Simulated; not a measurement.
# Si3H8SO: results and run times by method

Si3H8SO (SMILES O[SiH2][SiH2][SiH2]S) has 13 atoms, and is taken here as neutral and with spin multiplicity 1. A run at the CCSD(T)/def2-SVP level (126 basis functions) took 30 s, on 2 threads of an AMD EPYC (Zen 3). Every run below took under a minute.

Neighbour distances include: Si–S 2.16 Å, Si–Si 2.34 Å, Si–O 1.68 Å, S–H 1.35 Å. Single points, computed with an electronic-structure code. Each one ran with 2 threads of an AMD EPYC (Zen 3).
- MP2 (def2-TZVPP, 311 functions; 21 frozen orbitals): 26 s; energy −1344.79345 hartree, correlation energy −0.79317 hartree
- CCSD(T) (def2-SVP, 126 functions; 21 frozen orbitals): 30 s; energy −1344.16187 hartree, correlation energy −0.71165 hartree

No ratio is drawn from the two times, since the runs differ in settings.

Another geometry was used too. Neighbour distances include: Si–S 2.17 Å, Si–Si 2.30 to 2.32 Å, Si–O 1.63 Å, S–H 1.32 Å. Single point, run with an electronic-structure code. Settings: def2-SVP (126 functions); no search from other starts. r²SCAN-D4 took 6.0 s on 2 threads of an AMD EPYC (Zen 3). Result: energy −1346.15269 hartree, HOMO–LUMO gap 4.72 eV.

The CCSD(T)/def2-SVP run was launched with `dft run input.yaml --threads 2 --pin off --max-ram 5220MiB --events-out events.jsonl --progress --plain --runs-dir runs`.

Each time is the wall time of a single run on a shared host, where other jobs can slow it. The program was a development build of December 2026, and later builds may differ in speed. Unless noted, its times include a search for a lower state from other starts. The results hold for the settings shown, and need not be converged.
